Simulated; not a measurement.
# Timings for MgMoH4: PBE and r²SCAN

The system is a crystal of composition MgMoH4. A run at the r²SCAN level (6 atoms, 12×12×8 k mesh) took 2.6 min, on 1 thread of an Arm Neoverse V2. Every run below took under five minutes.

Cell: 6 atoms, space group P4/mmm, edges of 3.180, 3.180 and 4.544 Å, angles of 90°, 7.66 Å³ per atom. Single points with forces, stress, bands on a path, DOS, Bader charges and populations, run with an electronic-structure code. Settings: a 12×12×8 k mesh. Hardware for each run: 1 thread of an Arm Neoverse V2.
- PBE (plane waves to 420 eV with PAW; no spin polarisation; started from an earlier run; also fields on a grid): 52 s; no gap, pressure 0.0 GPa, largest force 0.000 eV/Å
- r²SCAN (plane waves to 500 eV with PAW; spin-polarised): 2.6 min; no gap, pressure −1.2 GPa, largest force 0.020 eV/Å, net moment 0.52 μB

No cost ratio is given, since the runs differ in settings.

The r²SCAN run was launched with `dft run input.yaml --threads 1 --pin off --max-ram 2048MiB --backend cpu --events-out ev --progress --plain --runs-dir out`.

Each time is the wall time of a single run on a shared host, where other jobs can slow it. The times of the program are those of a development build of December 2026. With spin, its times can include a search for a lower state. Some runs may not have reached the lowest state. The results hold for the settings shown, and need not be converged.
